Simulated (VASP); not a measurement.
# The cost of calculations on InAs

The system is a periodic cell of composition InAs. A run at the HSE06 level (4 atoms, 6×6×4 k mesh) finished in 2.7 h in VASP, with 1 MPI rank on an Intel Xeon (Emerald Rapids).

Cell: 4 atoms, edges of 4.284, 4.284 and 6.120 Å, angles of 90°, 28.08 Å³ per atom. Single points with forces and stress, computed with VASP 6.6.1. Settings: no spin polarisation.

| Method | Basis | k mesh | Gap (eV) | Pressure (GPa) | Wall time | Hardware |
| --- | --- | --- | --- | --- | --- | --- |
| PBE | PAW (As, In_d), 520 eV | 8×8×6 | none | 3.0 | 1.7 min | 1 MPI rank, Intel Xeon Platinum 8259CL (Cascade Lake) |
| HSE06 | PAW (As, In_d), 400 eV | 6×6×4 | 0.42 | 0.7 | 2.7 h | 1 MPI rank, Intel Xeon (Emerald Rapids) |

No ratio is drawn from the two times, since the runs differ in hardware and settings. The time of HSE06 includes a first step with PBE, which took 28 s.

Each step of the HSE06 run was launched with `mpirun -np 1 vasp_std > vasp.out`.

Each time is the wall time of a single run on a shared host, where other jobs can slow it. Gaps are read on the k mesh, which can miss the band edges. The results hold for the settings shown, and need not be converged.
